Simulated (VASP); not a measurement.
What PBE and r²SCAN cost for MnRuN2

The system is a crystal of composition MnRuN2. A run at the r²SCAN level (4 atoms, 18×18×6 k mesh) finished in 16 min in VASP, with 1 MPI rank on an Intel Xeon.

Cell: 4 atoms, space group P-6m2, edges of 2.639, 2.639 and 6.369 Å, angles of 90°, 90° and 120°, 9.60 Å³ per atom. Single points with forces, stress and populations, computed with VASP 6.6.1. Settings: an 18×18×6 k mesh; spin-polarised. Hardware for each run: 1 MPI rank on an Intel Xeon.

Method  Basis                          Gap (eV)  Pressure (GPa)  Largest force (eV/Å)  Wall time
PBE     PAW (Mn_pv, N, Ru_pv), 600 eV  none      −0.7            0.009                 7.3 min
r²SCAN  PAW (Mn_pv, N, Ru_pv), 660 eV  none      −6.0            0.274                 16 min

No ratio is drawn from the two times, since the runs differ in settings. The time of r²SCAN includes a first step with PBE, which took 5.5 min.

Each step of the r²SCAN run was launched with:
    mpirun -np 1 vasp_std > vasp.out

Times are wall-clock times, each measured once on a host shared with other jobs, which makes it rough. Results belong to these settings; their convergence is not shown here.
